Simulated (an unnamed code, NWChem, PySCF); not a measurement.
# What LDA and CCSD(T) cost for C5H5NO

C5H5NO (SMILES Oc1ccccn1) has 12 atoms, and is taken here as neutral and with spin multiplicity 1. A run at the CCSD(T)/def2-TZVPP level (287 basis functions) needed 19 min in the unnamed code, on 4 threads of an Arm Neoverse V1.

Neighbour distances include: C–O 1.34 Å, C–N 1.32 to 1.33 Å, C–C 1.38 to 1.39 Å, O–H 0.97 Å. Single points, computed with the unnamed code. Each one ran with 4 threads of an Arm Neoverse V1.

| Method | Basis | Energy (hartree) | Correlation energy (hartree) | HOMO–LUMO gap (eV) | Dipole (D) | Wall time | Notes |
| --- | --- | --- | --- | --- | --- | --- | --- |
| LDA | def2-TZVPP (287 functions) | −320.90730 | – | 4.15 | – | 3.0 s |  |
| BLYP-D4 | def2-TZVPP (287 functions) | −323.57093 | – | 4.17 | – | 4.1 s |  |
| B97M-V | def2-TZVPP (287 functions) | −323.62978 | – | 4.59 | – | 15 s |  |
| r²SCAN-D4 | def2-TZVPP (287 functions) | −323.47488 | – | 4.53 | 1.10 | 8.0 s | also forces |
| HSE06-D4 | def2-TZVPP (287 functions) | −323.26836 | – | 5.38 | – | 4.9 s |  |
| LC-ωPBE | def2-TZVPP (287 functions) | −323.42100 | – | 10.77 | – | 3.9 s |  |
| PBE0-D4 | def2-TZVPP (287 functions) | −323.28568 | – | 6.15 | – | 6.5 s |  |
| PBE-QIDH | def2-TZVPP (287 functions) | −323.22138 | – | – | – | 12 s | 7 frozen orbitals |
| MP2 | def2-QZVPP (549 functions) | −323.00354 | −1.29474 | – | – | 58 s | 7 frozen orbitals |
| RPA@PBE | def2-TZVPP (287 functions) | −323.51003 | −1.88240 | – | – | 8.5 s | 7 frozen orbitals |
| CCSD(T) | def2-TZVPP (287 functions) | −322.98498 | −1.28991 | – | – | 19 min | 7 frozen orbitals |

On like hardware and at like settings, PBE-QIDH/def2-TZVPP took about 3.8 times as long as LDA/def2-TZVPP, RPA@PBE/def2-TZVPP about 2.8 times and CCSD(T)/def2-TZVPP about 370 times. No ratio to LDA/def2-TZVPP is drawn for r²SCAN-D4/def2-TZVPP or MP2/def2-QZVPP, since the runs differ in settings.

Neighbour distances include: C–O 1.34 Å, C–N 1.32 to 1.33 Å, C–C 1.38 to 1.39 Å, O–H 0.97 Å. NMR calculations, computed with PySCF 2.14.0 (with in-house routines). Settings: pcSseg-2 (322 functions); density fitting. Each run used 1 thread of an Arm Neoverse V1.

| Method | Mean C shielding (ppm) | Mean H shielding (ppm) | HOMO–LUMO gap (eV) |
| --- | --- | --- | --- |
| KT3 | 50.7 | 24.76 | 4.26 |
| ωB97X-D | 40.1 | 24.44 | 9.65 |

Neighbour distances include: C–O 1.34 Å, C–N 1.32 to 1.33 Å, C–C 1.38 to 1.39 Å, O–H 0.97 Å. Single points with forces, run with NWChem 7.3.0.

| Method | Basis | Energy (hartree) | Correlation energy (hartree) | HOMO–LUMO gap (eV) | Dipole (D) | Notes |
| --- | --- | --- | --- | --- | --- | --- |
| B3LYP | 6-31G* (108 functions) | −323.50864 | – | 5.87 | 1.12 |  |
| MP2 | def2-SVP (123 functions) | −322.31248 | −0.98410 | – | – | 7 frozen orbitals |

The CCSD(T)/def2-TZVPP run was launched with `dft run in.yaml --threads 4 --pin off --events-out ev --progress --plain --max-ram 10444MiB`.

Times are wall-clock times, each measured once on a shared host, where other jobs can slow it. The times of the unnamed code are those of a development build of December 2026. Unless noted, its times include a search for a lower state from other starts. Results belong to these settings; their convergence is not shown here.
